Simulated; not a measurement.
# Timings for Ni2Al: PBE and r²SCAN

The system is a crystal of composition Ni2Al. A relaxation of cell and atoms at the r²SCAN level (3 atoms, 6×6×6 k mesh) needed 74 s, on 1 thread of an Intel Xeon Platinum 8175M (Skylake). Every run below took under five minutes.

Starting cell: 3 atoms, space group P6/mmm, edges of 3.264, 3.264 and 3.524 Å, angles of 90°, 90° and 120°, 10.84 Å³ per atom. Relaxations of cell and atoms, run with an electronic-structure code. Settings: a 6×6×6 k mesh; no spin polarisation.

| Method | Basis | Relaxed volume (Å³/atom) | Gap (eV) | Wall time | Hardware |
| --- | --- | --- | --- | --- | --- |
| PBE | PAW, 420 eV | 11.99 | none | 21 s | 1 thread, Intel Xeon Platinum 8488C (Sapphire Rapids) |
| r²SCAN | PAW, 500 eV | 11.58 | none | 74 s | 1 thread, Intel Xeon Platinum 8175M (Skylake) |

No ratio is drawn from the two times, since the runs differ in hardware and settings.

The r²SCAN run was launched with `dft run input.yaml --threads 1 --pin off --max-ram 3072MiB --backend cpu --events-out ev --progress --plain --runs-dir out`.

Each time is the wall time of a single run on a shared host, where other jobs can slow it. The times of the program are those of a development build of December 2026. The results hold for the settings shown, and need not be converged.
